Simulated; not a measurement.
# C2H5N at 6 levels of theory: results, times and hardware

C2H5N has 8 atoms, and is taken here as neutral and with spin multiplicity 1. A run at the CCSD(T)/def2-TZVPP level (163 basis functions) took 25 s, on 2 threads of an Arm Neoverse V2. Every run below took under a minute.

Neighbour distances: C–N 1.30 to 1.45 Å, N–H 1.02 Å, C–H 1.09 to 1.11 Å. Single points, run with an electronic-structure code. Settings: def2-TZVPP (163 functions). Each one ran with 2 threads of an Arm Neoverse V2.

| Method | Energy (hartree) | Correlation energy (hartree) | HOMO–LUMO gap (eV) | Wall time | Notes |
| --- | --- | --- | --- | --- | --- |
| PBE-D4 | −133.76215 | – | – | 1.3 s |  |
| r²SCAN-D4 | −133.85158 | – | – | 2.5 s |  |
| B3LYP-D4 | −133.95002 | – | – | 1.7 s |  |
| PBE0-D4 | −133.77416 | – | 5.65 | 1.9 s |  |
| ωB97M-V | −133.87107 | – | – | 5.5 s |  |
| CCSD(T) | −133.65387 | −0.58768 | – | 25 s | 3 frozen orbitals |

At the same numerical settings on the same kind of machine, r²SCAN-D4 took about 2.0 times as long as PBE-D4, ωB97M-V about 4.4 times and CCSD(T) about 19 times.

The CCSD(T) run was launched with `dft run in.yaml --threads 2 --pin off --events-out ev --progress --plain --max-ram 4352MiB`.

Each time is the wall time of a single run on a host shared with other jobs, which makes it rough. The times of the program are those of a development build of December 2026. Unless noted, its times include a search for a lower state from other starts. The results hold for the settings shown, and need not be converged.
